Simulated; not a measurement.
# The cost of calculations on C2H10N2O2Zr

C2H10N2O2Zr has 17 atoms, and is taken here with a charge of −1 and with spin multiplicity 2. A run at the PBE0-D4/def2-TZVPD level (358 basis functions) needed 2.2 min, on 4 threads of an AMD EPYC 7571. Every run below took under five minutes.

Neighbour distances include: Zr–O 1.94 Å, Zr–N 2.06 Å, C–O 1.39 Å, N–H 1.02 Å. Single points, computed with an electronic-structure code. Settings: def2-TZVPD (358 functions); unrestricted; no search from other starts; core potential. Each run used 4 threads of an AMD EPYC 7571.

| Method | Energy (hartree) | Wall time | Notes |
| --- | --- | --- | --- |
| PBE-D4 | −389.17691 | 34 s | started from an earlier run |
| B97M-V | −389.50318 | 98 s | started from an earlier run |
| PBE0-D4 | −389.15374 | 2.2 min |  |

No ratio to PBE-D4 is drawn for B97M-V or PBE0-D4, because of different settings or a start from an earlier run. The highest filled level lies above zero in at least one run, where the extra charge is then held only by the finite basis.

The PBE0-D4 run was launched with `dft run in.yaml --threads 4 --pin off --events-out ev --progress --plain --max-ram 4787MiB`.

Each time is the wall time of a single run on a shared host, where other jobs can slow it. The times of the program are those of a development build of December 2026. Results belong to these settings; their convergence is not shown here.
